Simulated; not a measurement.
# What r²SCAN and CCSD(T) cost for C3H6OZn

C3H6OZn has 11 atoms, and is taken here as neutral and with spin multiplicity 1. A run at the CCSD(T)/def2-SVP level (117 basis functions) needed 29 s, on 2 threads of an Arm Neoverse V1.

Neighbour distances include: Zn–O 2.34 Å, Zn–C 1.99 Å, C–O 1.23 Å, C–C 1.50 to 1.53 Å. Single points, run with an electronic-structure code. Each one ran with 2 threads of an Arm Neoverse V1.
- MP2 (def2-TZVPP, 272 functions; 9 frozen orbitals): 10 s; energy −1971.38647 hartree, correlation energy −1.58205 hartree
- CCSD(T) (def2-SVP, 117 functions; 9 frozen orbitals): 29 s; energy −1970.36439 hartree, correlation energy −1.02142 hartree

No ratio is drawn from the two times, since the runs differ in settings.

Another geometry was used too. Neighbour distances include: Zn–O 2.23 Å, Zn–C 2.04 Å, C–O 1.21 Å, C–C 1.49 to 1.53 Å. Single point, run with an electronic-structure code. Settings: def2-SVP (117 functions); no search from other starts. r²SCAN-D4 took 2.4 s on 2 threads of an Arm Neoverse V1. Result: energy −1971.99881 hartree.

The CCSD(T)/def2-SVP run was launched with `dft run input.yaml --threads 2 --pin off --max-ram 4350MiB --events-out events.jsonl --progress --plain --runs-dir runs`.

Each time is the wall time of a single run on a host shared with other jobs, which makes it rough. The times of the program are those of a development build of December 2026. Unless noted, its times include a search for a lower state from other starts. Results belong to these settings; their convergence is not shown here.
